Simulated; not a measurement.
# How long does CCSD(T) take for SiH2SeO?

SiH2SeO has 5 atoms, and is taken here as neutral and with spin multiplicity 1. A run at the CCSD(T)/def2-TZVPP level (149 basis functions) finished in 31 s, on 2 threads of an Arm Neoverse V2.

Neighbour distances: Si–Se 2.22 Å, Se–O 1.64 Å, Se–H 1.49 Å, Si–H 1.52 Å. Single points, computed with an electronic-structure code. Settings: def2-TZVPP (149 functions). Hardware for each run: 2 threads of an Arm Neoverse V2.
- PBE-D4: 1.6 s; energy −2766.82724 hartree
- r²SCAN-D4: 3.5 s; energy −2767.32424 hartree
- B3LYP-D4: 2.3 s; energy −2767.45777 hartree
- PBE0-D4: 2.1 s; energy −2766.91078 hartree, HOMO–LUMO gap 4.07 eV
- ωB97M-V: 7.5 s; energy −2767.20945 hartree
- CCSD(T) (15 frozen orbitals): 31 s; energy −2765.38221 hartree, correlation energy −0.68450 hartree

At the same numerical settings on the same kind of machine, r²SCAN-D4 took about 2.2 times as long as PBE-D4, ωB97M-V about 4.8 times and CCSD(T) about 20 times.

The CCSD(T) run was launched with `dft run in.yaml --threads 2 --pin off --events-out ev --progress --plain --max-ram 4352MiB`.

Each time is the wall time of a single run on a shared host, where other jobs can slow it. The program was a development build of December 2026, and later builds may differ in speed. Unless noted, its times include a search for a lower state from other starts. The results hold for the settings shown, and need not be converged.
